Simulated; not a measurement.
# C3H3CaLi: results and run times by method

C3H3CaLi has 8 atoms, and is taken here as neutral and with spin multiplicity 1. A run at the r²SCAN-D4/def2-SVP level (90 basis functions) needed 1.4 s, on 2 threads of an Intel Xeon Platinum 8488C (Sapphire Rapids). Every run below took under ten seconds.

Neighbour distances include: Ca–C 2.38 to 2.73 Å, Li–Ca 3.40 Å, C–C 1.23 to 1.41 Å, Li–C 1.88 Å. Single points, run with an electronic-structure code. Hardware for each run: 2 threads of an Intel Xeon Platinum 8488C (Sapphire Rapids).

| Method | Basis | Energy (hartree) | Wall time | Notes |
| --- | --- | --- | --- | --- |
| r²SCAN-D4 | def2-SVP (90 functions) | −800.84980 | 1.4 s | no search from other starts |
| HF | STO-3G (36 functions) | −791.10131 | 0.16 s |  |

No ratio is drawn from the two times, since the runs differ in settings.

The r²SCAN-D4/def2-SVP run was launched with `dft run input.yaml --threads 2 --pin off --max-ram 4350MiB --events-out events.jsonl --progress --plain --runs-dir runs`.

Times are wall-clock times, each measured once on a host shared with other jobs, which makes it rough. The program was a development build of December 2026, and later builds may differ in speed. Unless noted, its times include a search for a lower state from other starts. The results hold for the settings shown, and need not be converged.
